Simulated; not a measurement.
# Ba4As2O at 4 levels of theory: results, times and hardware

The system is a crystal of composition Ba4As2O. A run at the HSE06 level (7 atoms, 4×4×4 k mesh) needed 4.8 min, on 4 threads of an Arm Neoverse V2. Every run below took under five minutes.

Cell: 7 atoms, space group I4/mmm, edges of 9.408 Å, angles of 148.2°, 148.2° and 45.7°, 33.00 Å³ per atom. Single points with forces, stress and bands on a path, computed with an electronic-structure code. Settings: no spin polarisation. Each run used 4 threads of an Arm Neoverse V2.

| Method | Basis | k mesh | Gap (eV) | Pressure (GPa) | Largest force (eV/Å) | Wall time | Notes |
| --- | --- | --- | --- | --- | --- | --- | --- |
| PBE | PAW, 420 eV | 8×8×8 | 0.69 | 0.4 | 0.051 | 14 s |  |
| r²SCAN | PAW, 500 eV | 8×8×8 | 0.99 | 0.0 | 0.005 | 21 s |  |
| HSE06 | PAW, 420 eV | 4×4×4 | 1.26 | −0.2 | 0.016 | 4.8 min | also fields on a grid |
| PBE0 | PAW, 420 eV | 4×4×4 | 1.89 | −0.2 | 0.013 | 4.7 min | also fields on a grid |

No ratio to PBE is drawn for r²SCAN, HSE06 or PBE0, since the runs differ in settings.

Starting cell: 7 atoms, space group I4/mmm, edges of 9.440 Å, angles of 148.2°, 148.2° and 45.7°, 33.35 Å³ per atom. Relaxation of cell and atoms, run with an electronic-structure code. Settings: plane waves to 500 eV with PAW; a 6×6×6 k mesh; no spin polarisation. r²SCAN took 33 s on 4 threads of an Arm Neoverse V2. Result: relaxed volume 33.00 Å³/atom, gap 0.99 eV.

The HSE06 run was launched with `dft run input.yaml --threads 4 --pin off --max-ram 5529MiB --backend cpu --events-out ev --progress --plain --runs-dir out`.

Each time is the wall time of a single run on a shared host, where other jobs can slow it. The program was a development build of December 2026, and later builds may differ in speed. Gaps are read on the k mesh, which can miss the band edges. The results hold for the settings shown, and need not be converged.
